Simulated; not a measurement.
# C4H9FGeSi at 3 levels of theory: results, times and hardware

C4H9FGeSi (SMILES CCC1=[CH][GeH]([F])[SiH2]1) has 16 atoms, and is taken here as neutral and with spin multiplicity 1. A run at the CCSD(T)/def2-SVP level (165 basis functions) finished in 54 s, on 4 threads of an Arm Neoverse V2. Every run below took under a minute.

Neighbour distances include: Ge–Si 2.38 Å, Ge–F 1.75 Å, Ge–C 1.95 Å, Si–C 1.91 Å. Single points, run with an electronic-structure code. Each run used 4 threads of an Arm Neoverse V2.
- MP2 (def2-TZVPP, 371 functions; 19 frozen orbitals): 11 s; energy −2621.85481 hartree, correlation energy −1.28610 hartree
- CCSD(T) (def2-SVP, 165 functions; 19 frozen orbitals): 54 s; energy −2621.05201 hartree, correlation energy −1.14984 hartree

No cost ratio is given, since the runs differ in settings.

Another geometry was used too. Neighbour distances include: Ge–Si 2.40 Å, Ge–F 1.80 Å, Ge–C 1.99 Å, Si–C 1.90 Å. Single point, run with an electronic-structure code. Settings: def2-SVP (165 functions); no search from other starts. r²SCAN-D4 took 2.3 s on 4 threads of an Arm Neoverse V2. Result: energy −2623.46150 hartree.

The CCSD(T)/def2-SVP run was launched with `dft run input.yaml --threads 4 --pin off --max-ram 7830MiB --events-out events.jsonl --progress --plain --runs-dir runs`.

Each time is the wall time of a single run on a host shared with other jobs, which makes it rough. The times of the program are those of a development build of December 2026. Unless noted, its times include a search for a lower state from other starts. The results hold for the settings shown, and need not be converged.
